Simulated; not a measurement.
# The cost of calculations on Al13Si3C3N13

The system is a periodic cell of composition Al13Si3C3N13. A run at the r²SCAN level (96 atoms, 1×1×1 shifted k mesh) finished in 18 s, on one NVIDIA H100 GPU and 2 threads of an AMD EPYC 7R13 (Zen 3). Every run below took under a minute.

Cell: 96 atoms, space group P1, edges of 9.327, 10.788 and 10.000 Å, angles of 90°, 10.48 Å³ per atom. Single point with forces, populations, fields on a grid and analysis of states, run with an electronic-structure code. Settings: plane waves to 500 eV with PAW; a 1×1×1 shifted k mesh; no spin polarisation; symmetry off. r²SCAN took 18 s on one NVIDIA H100 GPU and 2 threads of an AMD EPYC 7R13 (Zen 3). Result: gap 4.03 eV, largest force 0.116 eV/Å.

Starting cell: 96 atoms, space group P1, edges of 9.320, 10.762 and 9.991 Å, angles of 90°, 10.44 Å³ per atom. Relaxation of the atoms and part of the cell, computed with an electronic-structure code. Further output: populations and fields on a grid. Settings: plane waves to 420 eV with PAW; a 1×1×1 shifted k mesh; no spin polarisation; symmetry off. PBEsol took 41 s on one NVIDIA H100 GPU and 2 threads of an AMD EPYC 7R13 (Zen 3). Result: relaxed volume 10.48 Å³/atom, gap 3.44 eV.

The r²SCAN run was launched with `dft run in.yaml --threads 2 --pin off --max-ram 20900MiB --runs-dir r --events-out ev --progress --plain --backend cuda --devices 0, --max-vram 18GiB`.

Each time is the wall time of a single run on a host shared with other jobs, which makes it rough. Other jobs may have used the GPU too. The program was a development build of December 2026, and later builds may differ in speed. Gaps are read on the k mesh, which can miss the band edges. Results belong to these settings; their convergence is not shown here.
